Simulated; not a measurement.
# How long does r²SCAN take for C3H7Al?

C3H7Al has 11 atoms, and is taken here with a charge of +1 and with spin multiplicity 2. A run at the r²SCAN-D4/def2-SVP level (95 basis functions) took 1.9 s, on 2 threads of an Intel Xeon Platinum 8488C (Sapphire Rapids). Every run below took under ten seconds.

Neighbour distances: Al–C 2.07 Å, C–C 1.49 to 1.52 Å, Al–H 1.54 Å, C–H 1.08 to 1.09 Å. Single points, run with an electronic-structure code. Settings: unrestricted. Each run used 2 threads of an Intel Xeon Platinum 8488C (Sapphire Rapids).
- r²SCAN-D4 (def2-SVP, 95 functions; no search from other starts): 1.9 s; energy −360.30400 hartree
- HF (STO-3G, 31 functions): 0.16 s; energy −355.01396 hartree

No cost ratio is given, since the runs differ in settings.

The r²SCAN-D4/def2-SVP run was launched with `dft run input.yaml --threads 2 --pin off --max-ram 4350MiB --events-out events.jsonl --progress --plain --runs-dir runs`.

Each time is the wall time of a single run on a shared host, where other jobs can slow it. The times of the program are those of a development build of December 2026. Unless noted, its times include a search for a lower state from other starts. The results hold for the settings shown, and need not be converged.
